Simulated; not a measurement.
# Zn12H30Se12 at 2 levels of theory: results, times and hardware

Zn12H30Se12 has 54 atoms, and is taken here as neutral and with spin multiplicity 3, which need not be its ground state. A run at the PBE0-D4/def2-SVP level (906 basis functions) needed 71 s, on one NVIDIA H100 GPU and 11 threads of an AMD EPYC 7R13 (Zen 3).

Neighbour distances: Zn–Se 2.46 to 2.67 Å, Zn–Zn 2.63 Å, Se–H 1.48 to 1.50 Å, Zn–H 1.56 to 1.76 Å. No bond of normal length joins its 7 pieces, which come within 0.78 Å. Single points, computed with an electronic-structure code. Settings: def2-SVP (906 functions); unrestricted; no search from other starts; density fitting. Each one ran with one NVIDIA H100 GPU and 11 threads of an AMD EPYC 7R13 (Zen 3).

| Method | Energy (hartree) | Wall time | Notes |
| --- | --- | --- | --- |
| PBE-D4 | −50175.62923 | 23 s | started from an earlier run |
| PBE0-D4 | −50176.90122 | 71 s |  |

No cost ratio is given, since the runs differ in settings.

The PBE0-D4 run was launched with `dft run in.yaml --threads 11 --pin off --events-out ev --progress --plain --max-ram 174080MiB --backend cuda --devices 0, --max-vram 75GiB`.

Times are wall-clock times, each measured once on a shared host, where other jobs can slow it. The program was a development build of December 2026, and later builds may differ in speed. The results hold for the settings shown, and need not be converged.
